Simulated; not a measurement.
# What HF and r²SCAN cost for C2H10B2NP

C2H10B2NP (SMILES CB[NH+]1C[BH-]1P) has 16 atoms, and is taken here as neutral and with spin multiplicity 1. A run at the r²SCAN-D4/def2-SVP level (138 basis functions) took 1.8 s, on 4 threads of an Arm Neoverse V1. Every run below took under ten seconds.

Neighbour distances include: B–P 1.93 Å, C–N 1.48 Å, B–N 1.41 to 1.74 Å, B–C 1.55 to 1.58 Å. Single points, run with an electronic-structure code. Hardware for each run: 4 threads of an Arm Neoverse V1.
- r²SCAN-D4 (def2-SVP, 138 functions; no search from other starts): 1.8 s; energy −527.66287 hartree
- HF (STO-3G, 44 functions): 0.18 s; energy −520.08224 hartree

No ratio is drawn from the two times, since the runs differ in settings.

The r²SCAN-D4/def2-SVP run was launched with `dft run input.yaml --threads 4 --pin off --max-ram 7830MiB --events-out events.jsonl --progress --plain --runs-dir runs`.

Each time is the wall time of a single run on a shared host, where other jobs can slow it. The program was a development build of December 2026, and later builds may differ in speed. Unless noted, its times include a search for a lower state from other starts. The results hold for the settings shown, and need not be converged.
